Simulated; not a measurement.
Cu2Te2: results and run times by method

Cu2Te2 has 4 atoms, and is taken here with a charge of −1 and with spin multiplicity 4, which need not be its ground state. A run at the MP2/def2-TZVPD level (214 basis functions) took 28 s, on 4 threads of an Arm Neoverse V2, building on an earlier run. Every run below took under five minutes.

Neighbour distances: Cu–Te 2.48 Å, Cu–Cu 3.03 Å. Single points, run with an electronic-structure code. Settings: unrestricted; no search from other starts. Each run used 4 threads of an Arm Neoverse V2.

Method     Basis                       Energy (hartree)  Correlation energy (hartree)  Wall time  Notes
PBE-D4     def2-TZVPD (214 functions)  −3816.78627       –                             7.0 s      core potential; started from an earlier run
r²SCAN-D4  def2-TZVPD (214 functions)  −3817.45782       –                             14 s       core potential; started from an earlier run
HF         STO-3G (90 functions)       −16335.39338      –                             19 s
LC-ωPBE    def2-TZVPD (214 functions)  −3816.85874       –                             26 s       core potential; started from an earlier run
PBE0-D4    def2-TZVPD (214 functions)  −3816.78530       –                             16 s       core potential; started from an earlier run
B2PLYP     def2-TZVPD (214 functions)  −3816.28650       –                             75 s       26 frozen orbitals; core potential; started from an earlier run
MP2        def2-TZVPD (214 functions)  −3813.75079       −1.78471                      28 s       26 frozen orbitals; core potential; started from an earlier run

No ratio to PBE-D4/def2-TZVPD is drawn for the higher levels, because of a start from an earlier run. The highest filled level lies above zero in at least one run, where the extra charge is then held only by the finite basis. ⟨S²⟩ of the unrestricted determinant reaches 4.98, against 3.75 for a pure spin state.

The MP2/def2-TZVPD run was launched with:
    dft run in.yaml --threads 4 --pin off --events-out ev --progress --plain --max-ram 4787MiB

Each time is the wall time of a single run on a shared host, where other jobs can slow it. The times of the program are those of a development build of December 2026. The results hold for the settings shown, and need not be converged.
